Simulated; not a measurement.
# The cost of calculations on CH2BClF2

CH2BClF2 (SMILES FB(F)CCl) has 7 atoms, and is taken here as neutral and with spin multiplicity 1. A run at the MP2/def2-TZVPP level (194 basis functions) finished in 3.3 s, on 1 thread of an Intel Xeon 6975P-C (Granite Rapids). Every run below took under ten seconds.

Neighbour distances: C–Cl 1.80 Å, B–F 1.31 to 1.32 Å, B–C 1.57 Å, C–H 1.10 Å. Single points, run with an electronic-structure code. Each one ran with 1 thread of an Intel Xeon 6975P-C (Granite Rapids).

| Method | Basis | Energy (hartree) | Correlation energy (hartree) | HOMO–LUMO gap (eV) | Dipole (D) | Wall time | Notes |
| --- | --- | --- | --- | --- | --- | --- | --- |
| PBE0 | def2-TZVPD (218 functions) | −723.87905 | – | 8.38 | 1.68 | 5.7 s | also forces |
| MP2 | def2-TZVPP (194 functions) | −723.30172 | −0.94550 | – | – | 3.3 s | 9 frozen orbitals |
| CCSD(T) | def2-SVP (84 functions) | −722.63803 | −0.76478 | – | – | 3.9 s | 9 frozen orbitals |

No ratio to PBE0/def2-TZVPD is drawn for MP2/def2-TZVPP or CCSD(T)/def2-SVP, since the runs differ in settings.

Another geometry was used too. Neighbour distances: C–Cl 1.79 Å, B–F 1.31 to 1.32 Å, B–C 1.58 Å, C–H 1.09 Å. Single point, run with an electronic-structure code. Settings: def2-SVP (84 functions); no search from other starts. r²SCAN-D4 took 0.88 s on 1 thread of an Intel Xeon 6975P-C (Granite Rapids). Result: energy −723.67063 hartree.

The MP2/def2-TZVPP run was launched with `dft run input.yaml --threads 1 --pin off --max-ram 2610MiB --events-out events.jsonl --progress --plain --runs-dir runs`.

Times are wall-clock times, each measured once on a shared host, where other jobs can slow it. The program was a development build of December 2026, and later builds may differ in speed. Unless noted, its times include a search for a lower state from other starts. Results belong to these settings; their convergence is not shown here.
